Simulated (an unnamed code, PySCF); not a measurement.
# The cost of calculations on C5H10Se

C5H10Se (SMILES CCCC(C)=[Se]) has 16 atoms, and is taken here as neutral and with spin multiplicity 1. A run at the CCSD(T)/def2-SVP level (152 basis functions) took 47 s in the unnamed code, on 4 threads of an Arm Neoverse V2.

Neighbour distances: C–Se 1.78 Å, C–C 1.50 to 1.53 Å, C–H 1.10 to 1.11 Å. Single points, computed with the unnamed code. Each run used 4 threads of an Arm Neoverse V2.
- MP2 (def2-TZVPP, 343 functions; 14 frozen orbitals): 12 s; energy −2596.18994 hartree, correlation energy −1.13503 hartree
- CCSD(T) (def2-SVP, 152 functions; 14 frozen orbitals): 47 s; energy −2595.58954 hartree, correlation energy −1.04344 hartree

No cost ratio is given, since the runs differ in settings.

Another geometry was used too. Neighbour distances: C–Se 1.77 Å, C–C 1.49 to 1.54 Å, C–H 1.09 Å. TDDFT calculation with polarisability, run with PySCF 2.14.0 (with in-house routines). Settings: def2-SVPD (221 functions); density fitting; PBE0 (6 singlets and 2 triplets). Result: lowest singlet excitation 2.19 eV, HOMO–LUMO gap 3.82 eV.

Another geometry was used too. Neighbour distances: C–Se 1.77 Å, C–C 1.49 to 1.52 Å, C–H 1.09 to 1.10 Å. Single point, computed with the unnamed code. Settings: def2-SVP (152 functions); no search from other starts. r²SCAN-D4 took 2.1 s on 4 threads of an Arm Neoverse V2. Result: energy −2597.52300 hartree.

The CCSD(T)/def2-SVP run was launched with `dft run input.yaml --threads 4 --pin off --max-ram 7830MiB --events-out events.jsonl --progress --plain --runs-dir runs`.

Times are wall-clock times, each measured once on a shared host, where other jobs can slow it. The unnamed code was a development build of December 2026, and later builds may differ in speed. Unless noted, its times include a search for a lower state from other starts. The results hold for the settings shown, and need not be converged.
